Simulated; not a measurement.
The cost of calculations on Zr8HO15

The system is a supercell of composition Zr8HO15. A run at the HSE06 level (24 atoms, 1×1×1 shifted k mesh) needed 92 s, on one NVIDIA H100 GPU and 2 threads of an AMD EPYC 7R13 (Zen 3), building on an earlier run. Every run below took under five minutes.

Cell: 24 atoms, edges of 7.357 Å, angles of 121°, 121° and 88.2°, 11.54 Å³ per atom. Single points with forces, computed with an electronic-structure code. Settings: a 1×1×1 shifted k mesh; spin-polarised; total moment held. Each run used one NVIDIA H100 GPU and 2 threads of an AMD EPYC 7R13 (Zen 3).

Method  Basis        Gap (eV)  Largest force (eV/Å)  Net moment (μB)  Wall time  Notes
PBE     PAW, 550 eV  0.50      0.018                 1.00             28 s
r²SCAN  PAW, 500 eV  0.69      0.103                 1.00             39 s
HSE06   PAW, 420 eV  1.34      0.207                 1.00             92 s       started from an earlier run; also populations, field gradients and analysis of states

No ratio to PBE is drawn for r²SCAN or HSE06, since the runs differ in settings. At one k point in this cell, the results of HSE06 may be off. A busy host probably lengthened the runs of r²SCAN and HSE06.

Times are wall-clock times, each measured once on a shared host, where other jobs can slow it. Other jobs may have used the GPU too. The times of the program are those of a development build of December 2026. With spin, its times can include a search for a lower state. Gaps lie between the cell's highest filled and lowest empty level on the k mesh. The 1×1×1 mesh is coarse, and a denser one would cost more. The results hold for the settings shown, and need not be converged.
